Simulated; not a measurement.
# Ni3H4: results and run times by method

Ni3H4 has 7 atoms, and is taken here as neutral and with spin multiplicity 1. A run at the HSE06-D4/def2-TZVP level (159 basis functions) took 9.5 s, on 2 threads of an Arm Neoverse V2, building on an earlier run. Every run below took under a minute.

Neighbour distances: Ni–Ni 2.12 Å, Ni–H 1.51 to 1.69 Å. Single points, computed with an electronic-structure code. Settings: def2-TZVP (159 functions); no search from other starts; started from an earlier run. Hardware for each run: 2 threads of an Arm Neoverse V2.

| Method | Energy (hartree) | HOMO–LUMO gap (eV) | Dipole (D) | Wall time | Notes |
| --- | --- | --- | --- | --- | --- |
| PBE-D4 | −4526.67505 | – | 1.94 | 5.5 s | also forces |
| r²SCAN-D4 | −4527.29854 | – | – | 11 s |  |
| HSE06-D4 | −4526.53062 | 1.56 | – | 9.5 s |  |
| PBE0-D4 | −4526.54405 | 2.33 | – | 13 s |  |
| r²SCANh-D4 | −4527.18926 | 0.97 | – | 19 s |  |

No ratio to PBE-D4 is drawn for the higher levels, since the runs differ in settings.

The HSE06-D4 run was launched with `dft run in.yaml --threads 2 --pin off --events-out ev --progress --plain --max-ram 4352MiB`.

Each time is the wall time of a single run on a shared host, where other jobs can slow it. The times of the program are those of a development build of December 2026. Results belong to these settings; their convergence is not shown here.
